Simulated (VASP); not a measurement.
Timings for Be3PN: PBE and r²SCAN

The system is a crystal of composition Be3PN. A relaxation of cell and atoms at the r²SCAN level (5 atoms, 5×5×5 k mesh) finished in 3.2 min in VASP, with 1 MPI rank on an AMD EPYC (Zen 5).

Starting cell: 5 atoms, space group Pm-3m, edges of 3.444 Å, angles of 90°, 8.17 Å³ per atom. Relaxation of cell and atoms, computed with VASP 6.6.1. Settings: plane waves to 600 eV with PAW (Be, N, P); a 6×6×6 k mesh; no spin polarisation. PBE took 19 s with 1 MPI rank on an Intel Xeon Platinum 8488C (Sapphire Rapids). Result: relaxed volume 8.86 Å³/atom, gap 1.10 eV.

Starting cell: 5 atoms, space group Pm-3m, edges of 4.170 Å, angles of 90°, 14.50 Å³ per atom. Relaxation of cell and atoms, computed with VASP 6.6.1. Settings: plane waves to 600 eV with PAW (Be, N, P); a 5×5×5 k mesh; no spin polarisation. r²SCAN took 3.2 min with 1 MPI rank on an AMD EPYC (Zen 5). Result: relaxed volume 8.83 Å³/atom, gap 1.60 eV.

The time of r²SCAN includes a first step with PBE, which took 8.7 s.

Each step of the r²SCAN run was launched with:
    mpirun -np 1 vasp_std > vasp.out

Each time is the wall time of a single run on a host shared with other jobs, which makes it rough. Gaps are read on the k mesh, which can miss the band edges. Results belong to these settings; their convergence is not shown here.
